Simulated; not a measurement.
# What LDA and r²SCAN cost for Ru14In

The system is a supercell of composition Ru14In. A run at the r²SCAN level (15 atoms, 4×4×2 k mesh) took 5.2 s, on one NVIDIA H100 GPU and 2 threads of an AMD EPYC 7R13 (Zen 3). Every run below took under ten seconds.

Cell: 15 atoms, edges of 5.445, 5.445 and 8.574 Å, angles of 90°, 90° and 120°, 14.68 Å³ per atom. Single points with forces, run with an electronic-structure code. Settings: a 4×4×2 k mesh; no spin polarisation. Hardware for each run: one NVIDIA H100 GPU and 2 threads of an AMD EPYC 7R13 (Zen 3).

| Method | Basis | Gap (eV) | Largest force (eV/Å) | Wall time |
| --- | --- | --- | --- | --- |
| LDA | PAW (an earlier set), 420 eV | none | 0.268 | 5.2 s |
| PBEsol | PAW (an earlier set), 420 eV | none | 0.157 | 4.6 s |
| r²SCAN | PAW (an earlier set), 500 eV | none | 0.112 | 5.2 s |

No ratio to LDA is drawn for r²SCAN, since the runs differ in settings.

Each time is the wall time of a single run on a shared host, where other jobs can slow it. Other jobs may have used the GPU too. The program was a development build of December 2026, and later builds may differ in speed. The results hold for the settings shown, and need not be converged.
